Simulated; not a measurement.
CH4Si2 at 2 levels of theory: results, times and hardware

CH4Si2 (SMILES C=[Si][SiH2+]) has 7 atoms, and is taken here with a charge of +1 and with spin multiplicity 2. A run at the r²SCAN-D4/def2-SVP level (70 basis functions) finished in 1.1 s, on 2 threads of an Intel Xeon 6975P-C (Granite Rapids). Every run below took under ten seconds.

Neighbour distances: Si–Si 2.24 Å, Si–C 1.75 Å, Si–H 1.46 Å, C–H 1.08 Å. Single points, run with an electronic-structure code. Settings: unrestricted. Each run used 2 threads of an Intel Xeon 6975P-C (Granite Rapids).

Method     Basis                    Energy (hartree)  Wall time  Notes
r²SCAN-D4  def2-SVP (70 functions)  −618.78795        1.1 s      no search from other starts
HF         STO-3G (27 functions)    −610.61869        0.26 s

No ratio is drawn from the two times, since the runs differ in settings. ⟨S²⟩ of the unrestricted determinant reaches 1.45, against 0.75 for a pure spin state.

The r²SCAN-D4/def2-SVP run was launched with:
    dft run input.yaml --threads 2 --pin off --max-ram 4350MiB --events-out events.jsonl --progress --plain --runs-dir runs

Times are wall-clock times, each measured once on a host shared with other jobs, which makes it rough. The program was a development build of December 2026, and later builds may differ in speed. Unless noted, its times include a search for a lower state from other starts. Results belong to these settings; their convergence is not shown here.
